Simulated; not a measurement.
# How long does CCSD(T) take for C4H9NO?

C4H9NO (SMILES CC(=O)CCN) has 15 atoms, and is taken here as neutral and with spin multiplicity 1. A run at the CCSD(T)/def2-SVP level (129 basis functions) took 9.3 s, on 4 threads of an Intel Xeon Platinum 8488C (Sapphire Rapids). Every run below took under ten seconds.

Neighbour distances include: C–O 1.22 Å, C–N 1.45 Å, C–C 1.51 to 1.53 Å, N–H 1.02 Å. Single points, run with an electronic-structure code. Hardware for each run: 4 threads of an Intel Xeon Platinum 8488C (Sapphire Rapids).
- MP2 (def2-TZVPP, 312 functions; 6 frozen orbitals): 4.5 s; energy −287.25787 hartree, correlation energy −1.12327 hartree
- CCSD(T) (def2-SVP, 129 functions; 6 frozen orbitals): 9.3 s; energy −286.80574 hartree, correlation energy −0.99905 hartree

No cost ratio is given, since the runs differ in settings.

Another geometry was used too. Neighbour distances include: C–O 1.21 Å, C–N 1.45 Å, C–C 1.50 to 1.54 Å, N–H 1.01 to 1.02 Å. Single point, run with an electronic-structure code. Settings: def2-SVP (129 functions); no search from other starts. r²SCAN-D4 took 0.86 s on 4 threads of an Intel Xeon Platinum 8488C (Sapphire Rapids). Result: energy −287.42939 hartree.

The CCSD(T)/def2-SVP run was launched with `dft run input.yaml --threads 4 --pin off --max-ram 8700MiB --events-out events.jsonl --progress --plain --runs-dir runs`.

Each time is the wall time of a single run on a host shared with other jobs, which makes it rough. The times of the program are those of a development build of December 2026. Unless noted, its times include a search for a lower state from other starts. The results hold for the settings shown, and need not be converged.
